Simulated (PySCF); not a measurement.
# C2H4 at 4 levels of theory: results, times and hardware

C2H4 has 6 atoms, and is taken here with a charge of −1 and with spin multiplicity 4, which need not be its ground state. A run at the CCSD(T)/ma-def2-TZVP level (94 basis functions) needed 49 s in PySCF, on 1 thread of an AMD EPYC 7B13 (Zen 3). Every run below took under a minute.

Neighbour distances: C–C 1.45 Å, C–H 1.10 Å. Single points, run with PySCF 2.14.0 (with in-house routines). Settings: ma-def2-TZVP (94 functions); unrestricted. Each one ran with 1 thread of an AMD EPYC 7B13 (Zen 3).
- HF (density fitting): 0.42 s; energy −77.93638 hartree
- CAM-B3LYP-D3(BJ) (density fitting): 2.3 s; energy −78.42187 hartree
- MP2 (2 frozen orbitals): 1.9 s; energy −78.22706 hartree, correlation energy −0.29068 hartree
- CCSD(T) (2 frozen orbitals): 49 s; energy −78.27324 hartree, correlation energy −0.33686 hartree

No ratio to HF is drawn for CAM-B3LYP-D3(BJ), MP2 or CCSD(T), because of different settings or a very short run. The highest filled level lies above zero in at least one run, where the extra charge is then held only by the finite basis. MP2 gives 86 % of the correlation energy of CCSD(T).

Times are wall-clock times, each measured once on a shared host, where other jobs can slow it. Results belong to these settings; their convergence is not shown here.
